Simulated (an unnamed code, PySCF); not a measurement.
# Timings for C4H9GeOP: r²SCAN and more

C4H9GeOP (SMILES O=[C]([GeH2][PH2])C1CC1) has 16 atoms, and is taken here as neutral and with spin multiplicity 1.

Neighbour distances include: Ge–P 2.30 Å, Ge–C 2.03 Å, C–O 1.21 Å, C–C 1.47 to 1.51 Å. Single points, run with the unnamed code. Hardware for each run: 4 threads of an Arm Neoverse V1.
- r²SCAN-D4 (def2-SVP, 165 functions; no search from other starts): 3.0 s; energy −2650.68133 hartree
- HF (STO-3G, 61 functions): 0.32 s; energy −2617.34294 hartree

No cost ratio is given, since the runs differ in settings.

Neighbour distances include: Ge–P 2.30 Å, Ge–C 2.03 Å, C–O 1.21 Å, C–C 1.47 to 1.51 Å. NMR calculation with field gradients, run with PySCF 2.14.0 (with in-house routines). Settings: pcSseg-1 (195 functions); density fitting; PBE0. Result: mean C shielding 115.2 ppm, mean H shielding 29.73 ppm, HOMO–LUMO gap 5.85 eV.

The r²SCAN-D4/def2-SVP run was launched with `dft run input.yaml --threads 4 --pin off --max-ram 7830MiB --events-out events.jsonl --progress --plain --runs-dir runs`.

Each time is the wall time of a single run on a host shared with other jobs, which makes it rough. The times of the unnamed code are those of a development build of December 2026. Unless noted, its times include a search for a lower state from other starts. Results belong to these settings; their convergence is not shown here.
